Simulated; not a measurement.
# What HF and r²SCAN cost for InSnSiNH4

InSnSiNH4 has 8 atoms, and is taken here as neutral and with spin multiplicity 1. A run at the r²SCAN-D4/def2-SVP level (104 basis functions) took 2.3 s, on 2 threads of an Arm Neoverse V1.

Neighbour distances include: Sn–Si 2.59 Å, In–Si 3.11 Å, Sn–N 2.29 Å, In–N 2.46 Å. No bond of normal length joins InSnSiNH3 and H, which come within 2.18 Å. Single points, computed with an electronic-structure code. Each one ran with 2 threads of an Arm Neoverse V1.

| Method | Basis | Energy (hartree) | Wall time | Notes |
| --- | --- | --- | --- | --- |
| r²SCAN-D4 | def2-SVP (104 functions) | −751.01339 | 2.3 s | no search from other starts; core potential |
| HF | STO-3G (72 functions) | −11987.70477 | 1.5 s |  |

No cost ratio is given, since the runs differ in settings.

The r²SCAN-D4/def2-SVP run was launched with `dft run input.yaml --threads 2 --pin off --max-ram 4350MiB --events-out events.jsonl --progress --plain --runs-dir runs`.

Times are wall-clock times, each measured once on a shared host, where other jobs can slow it. The times of the program are those of a development build of December 2026. Unless noted, its times include a search for a lower state from other starts. The results hold for the settings shown, and need not be converged.
